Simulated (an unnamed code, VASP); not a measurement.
# The cost of calculations on In13Ga2As15

The system is an interface cell of composition In13Ga2As15. A run at the HSE06 level (30 atoms, 4×4×1 k mesh) finished in 36 s in the unnamed code, on one NVIDIA GB200 GPU and 8 threads of an Arm Neoverse V2.

Cell: 30 atoms, edges of 4.002, 4.002 and 54.350 Å, angles of 90°, 90° and 120°. Single point with forces, populations and analysis of states, computed with the unnamed code. Settings: plane waves to 420 eV with PAW; a 4×4×1 k mesh; no spin polarisation. HSE06 took 36 s on one NVIDIA GB200 GPU and 8 threads of an Arm Neoverse V2. Result: gap 0.22 eV, largest force 0.049 eV/Å.

The cell is the same as above. Single point with forces, stress and fields on a grid, run with VASP 6.6.1. Settings: plane waves to 400 eV with PAW (As, Ga_d, In_d); a 6×6×1 k mesh; no spin polarisation; PBEsol. Result: no gap, largest force 0.009 eV/Å.

The HSE06 run was launched with `dft run in.yaml --threads 8 --pin off --max-ram 118750MiB --runs-dir r --events-out ev --progress --plain --backend cuda --devices 0, --max-vram 170GiB`.

Times are wall-clock times, each measured once on a host shared with other jobs, which makes it rough. Other jobs may have used the GPU too. The times of the unnamed code are those of a development build of December 2026. Gaps lie between the cell's highest filled and lowest empty level on the k mesh. The results hold for the settings shown, and need not be converged.
